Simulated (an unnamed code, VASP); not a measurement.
# What PBE and HSE06 cost for Hf4Si4HO16

The system is a supercell of composition Hf4Si4HO16 with a charge of +1 per cell. A run at the HSE06 level (25 atoms, 1×1×1 shifted k mesh) needed 12 s in the unnamed code, on one NVIDIA H100 GPU and 2 threads of an AMD EPYC 7R13 (Zen 3).

Cell: 25 atoms, edges of 6.647, 6.647 and 6.015 Å, angles of 90°, 10.63 Å³ per atom. Single points with forces, computed with the unnamed code. Settings: no spin polarisation. Hardware for each run: one NVIDIA H100 GPU and 2 threads of an AMD EPYC 7R13 (Zen 3).

| Method | Basis | k mesh | Gap (eV) | Largest force (eV/Å) | Wall time |
| --- | --- | --- | --- | --- | --- |
| PBE | PAW (an earlier set), 420 eV | 2×2×2 shifted | 5.58 | 0.095 | 6.8 s |
| r²SCAN | PAW (an earlier set), 500 eV | 1×1×1 shifted | 6.14 | 0.408 | 3.5 s |
| HSE06 | PAW (an earlier set), 420 eV | 1×1×1 shifted | 7.44 | 0.527 | 12 s |

No ratio to PBE is drawn for r²SCAN or HSE06, since the runs differ in settings.

Cell: 25 atoms, edges of 6.647, 6.647 and 6.015 Å, angles of 90°, 10.63 Å³ per atom. Its atoms' positions may differ from those above. Single points with forces and stress, run with VASP 6.6.1. Settings: no spin polarisation.

| Method | Basis | k mesh | Largest force (eV/Å) | Hardware | Notes |
| --- | --- | --- | --- | --- | --- |
| PBE | PAW (H, Hf_pv, O, Si), 520 eV | 1×1×1 | 0.610 | 1 MPI rank, Intel Xeon Platinum 8481C (Sapphire Rapids) |  |
| r²SCAN | PAW (H, Hf_pv, O, Si), 580 eV | 1×1×1 shifted | 0.280 | 1 MPI rank, AMD EPYC 9R14 (Zen 4) | symmetry off; also fields on a grid |
| HSE06 | PAW (H, Hf_pv, O, Si), 520 eV | 1×1×1 shifted | 0.396 | 1 MPI rank, AMD EPYC 9R14 (Zen 4) | PRECFOCK = Fast; symmetry off |

Each step of the HSE06 (VASP) run was launched with `mpirun -np 1 vasp_std > vasp.out`.

Times are wall-clock times, each measured once on a host shared with other jobs, which makes it rough. Other jobs may have used the GPU too. The unnamed code was a development build of December 2026, and later builds may differ in speed. Gaps lie between the cell's highest filled and lowest empty level on the k mesh. The 1×1×1 mesh is coarse, and a denser one would cost more. Results belong to these settings; their convergence is not shown here.
